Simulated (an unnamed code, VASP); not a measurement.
# How long does r²SCAN take for LiCu2Ge?

The system is a crystal of composition LiCu2Ge. A relaxation of cell and atoms at the r²SCAN level (4 atoms, 14×14×14 k mesh) finished in 80 s in the unnamed code, on 1 thread of an Arm Neoverse V2.

Starting cell: 4 atoms, space group Fm-3m, edges of 4.177 Å, angles of 60°, 12.88 Å³ per atom. Relaxation of cell and atoms, computed with the unnamed code. Settings: plane waves to 500 eV with PAW; a 14×14×14 k mesh; no spin polarisation. r²SCAN took 80 s on 1 thread of an Arm Neoverse V2. Result: relaxed volume 12.40 Å³/atom, no gap.

The cell is the same as at the start above. Single point with fields on a grid, computed with VASP 6.6.1. Settings: plane waves to 750 eV with PAW (Cu, Ge_d, Li_sv); a 6×6×6 k mesh; no spin polarisation; PBE. Result: no gap, pressure 0.1 GPa.

The r²SCAN run was launched with `dft run input.yaml --threads 1 --pin off --max-ram 2560MiB --backend cpu --events-out ev --progress --plain --runs-dir out`.

Times are wall-clock times, each measured once on a host shared with other jobs, which makes it rough. The times of the unnamed code are those of a development build of December 2026. The results hold for the settings shown, and need not be converged.
